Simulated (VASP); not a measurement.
# Timings for NaCa7F16: PBE and r²SCAN

The system is a supercell of composition NaCa7F16. A run at the r²SCAN level (24 atoms, 3×3×3 k mesh) took 4.9 min in VASP, on one NVIDIA H100 GPU and 4 MPI ranks on an AMD EPYC 7R13 (Zen 3). Every run below took under ten minutes.

Cell: 24 atoms, edges of 7.724 Å, angles of 60°, 13.58 Å³ per atom. Single points with forces, stress and populations, computed with VASP 6.6.1. Settings: a 3×3×3 k mesh; spin-polarised.
- PBE (plane waves to 520 eV with PAW (Ca_sv, F, Na_pv)): 9.4 min with 1 MPI rank on an Intel Xeon; no gap, pressure 2.8 GPa, largest force 0.020 eV/Å, net moment 0.31 μB
- r²SCAN (plane waves to 580 eV with PAW (Ca_sv, F, Na_pv); also field gradients): 4.9 min on one NVIDIA H100 GPU and 4 MPI ranks on an AMD EPYC 7R13 (Zen 3); no gap, pressure −0.3 GPa, largest force 0.029 eV/Å, net moment 1.00 μB

No cost ratio is given, since the runs differ in hardware and settings. The time of r²SCAN includes a first step with PBE, which took 2.0 min. A busy host probably lengthened the run of r²SCAN.

Each step of the r²SCAN run was launched with `mpirun -np 4 vasp_std > vasp.out`.

Times are wall-clock times, each measured once on a shared host, where other jobs can slow it. Other jobs may have used the GPU too. Results belong to these settings; their convergence is not shown here.
